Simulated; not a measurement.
What HF and r²SCAN cost for AlSiHSO2

AlSiHSO2 has 6 atoms, and is taken here as neutral and with spin multiplicity 1. A run at the r²SCAN-D4/def2-SVP level (87 basis functions) needed 7.5 s, on 1 thread of an AMD EPYC (Zen 3). Every run below took under ten seconds.

Neighbour distances include: Al–S 2.08 Å, Al–Si 2.50 Å, Si–O 1.50 Å, Al–O 1.64 Å. Single points, run with an electronic-structure code. Each one ran with 1 thread of an AMD EPYC (Zen 3).

Method     Basis                    Energy (hartree)  Wall time  Notes
r²SCAN-D4  def2-SVP (87 functions)  −1080.66833       7.5 s      no search from other starts
HF         STO-3G (38 functions)    −1065.96949       1.7 s

No ratio is drawn from the two times, since the runs differ in settings.

The r²SCAN-D4/def2-SVP run was launched with:
    dft run input.yaml --threads 1 --pin off --max-ram 2610MiB --events-out events.jsonl --progress --plain --runs-dir runs

Times are wall-clock times, each measured once on a host shared with other jobs, which makes it rough. The times of the program are those of a development build of December 2026. Unless noted, its times include a search for a lower state from other starts. The results hold for the settings shown, and need not be converged.
